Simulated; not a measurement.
BNH2S: results and run times by method

BNH2S (SMILES N=BS) has 5 atoms, and is taken here as neutral and with spin multiplicity 1. A run at the CCSD(T)/def2-TZVPP level (132 basis functions) took 13 s, on 1 thread of an Arm Neoverse V1. Every run below took under a minute.

Neighbour distances: B–S 1.78 Å, B–N 1.24 Å, S–H 1.35 Å, N–H 1.00 Å. Single points, computed with an electronic-structure code. Each run used 1 thread of an Arm Neoverse V1.

Method   Basis                       Energy (hartree)  Correlation energy (hartree)  HOMO–LUMO gap (eV)  Dipole (D)  Wall time  Notes
PBE0     def2-TZVPD (138 functions)  −478.82895        –                             7.05                0.83        3.3 s      also forces
CCSD(T)  def2-TZVPP (132 functions)  −478.42212        −0.52073                      –                   –           13 s       7 frozen orbitals

No ratio is drawn from the two times, since the runs differ in settings.

Another geometry was used too. Neighbour distances: B–S 1.76 Å, B–N 1.24 Å, S–H 1.33 Å, N–H 0.99 Å. Single point, run with an electronic-structure code. Settings: def2-SVP (56 functions); no search from other starts. r²SCAN-D4 took 1.2 s on 1 thread of an Arm Neoverse V1. Result: energy −478.76470 hartree.

The CCSD(T)/def2-TZVPP run was launched with:
    dft run input.yaml --threads 1 --pin off --max-ram 2610MiB --events-out events.jsonl --progress --plain --runs-dir runs

Each time is the wall time of a single run on a host shared with other jobs, which makes it rough. The program was a development build of December 2026, and later builds may differ in speed. Unless noted, its times include a search for a lower state from other starts. The results hold for the settings shown, and need not be converged.
